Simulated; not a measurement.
# CH3AlCl2 at 2 levels of theory: results, times and hardware

CH3AlCl2 has 7 atoms, and is taken here as neutral and with spin multiplicity 1. A run at the PBE0-D4/def2-TZVP level (160 basis functions) finished in 6.6 s, on 1 thread of an Arm Neoverse V2. Every run below took under ten seconds.

Neighbour distances: Al–Cl 2.09 Å, Al–C 1.93 Å, C–H 1.09 Å. No bond of normal length joins CH2AlCl2 and H, which come within 1.39 Å. Single point with forces, run with an electronic-structure code. Settings: def2-TZVP (160 functions). PBE0-D4 took 6.6 s on 1 thread of an Arm Neoverse V2. Result: energy −1202.44019 hartree, dipole 1.84 D.

Another geometry was used too. Neighbour distances: Al–Cl 2.09 Å, Al–C 1.94 Å, C–H 1.09 Å. No bond of normal length joins CH2AlCl2 and H, which come within 1.42 Å. Single point with forces, computed with an electronic-structure code. Settings: def2-TZVP (160 functions). HF took 7.6 s on 1 thread of an Arm Neoverse N1. Result: energy −1200.70158 hartree, dipole 1.91 D.

The PBE0-D4 run was launched with `dft run input.yaml --threads 1 --pin off --max-ram 2560MiB --backend cpu --events-out ev --progress --plain --runs-dir out`.

Each time is the wall time of a single run on a host shared with other jobs, which makes it rough. The program was a development build of December 2026, and later builds may differ in speed. Unless noted, its times include a search for a lower state from other starts. The results hold for the settings shown, and need not be converged.
